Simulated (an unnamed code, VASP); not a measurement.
# Timings for Ti: PBEsol and r²SCAN

The system is a crystal of composition Ti. A run at the r²SCAN level (1 atom, 12×12×16 k mesh) finished in 6.0 min in VASP, with 1 MPI rank on an Intel Xeon Platinum 8259CL (Cascade Lake).

Cell: 1 atom, space group I4/mmm, edges of 2.841, 2.841 and 2.923 Å, angles of 60.9°, 60.9° and 90°, 17.15 Å³ per atom. Single point with fields on a grid, computed with VASP 6.6.1. Settings: plane waves to 520 eV with PAW (Ti_sv); a 12×12×16 k mesh; no spin polarisation. r²SCAN took 6.0 min with 1 MPI rank on an Intel Xeon Platinum 8259CL (Cascade Lake). Result: no gap, pressure 1.7 GPa.

The time of r²SCAN includes a first step with PBE, which took 78 s.

Starting cell: 1 atom, space group R-3m, edges of 2.841, 2.841 and 2.939 Å, angles of 90°, 61.1° and 120°, 17.05 Å³ per atom. Relaxation of the atoms and part of the cell, computed with the unnamed code. Further output: fields on a grid. Settings: plane waves to 500 eV with PAW; a 12×12×14 k mesh; no spin polarisation. r²SCAN result: relaxed volume 16.85 Å³/atom, no gap.

Another cell: 4 atoms, space group C2/m, edges of 5.658, 6.930 and 2.867 Å, angles of 110.5°, 119.6° and 114.1°, 16.04 Å³ per atom. Single point with forces and stress, run with VASP 6.6.1. Settings: plane waves to 500 eV with PAW (Ti_sv); a 7×6×19 k mesh; no spin polarisation. PBEsol took 19 min with 1 MPI rank on an AMD EPYC (Zen 5). Result: no gap, pressure 4.4 GPa.

Each step of the r²SCAN (VASP) run was launched with `mpirun -np 1 vasp_std > vasp.out`.

Each time is the wall time of a single run on a host shared with other jobs, which makes it rough. The results hold for the settings shown, and need not be converged.
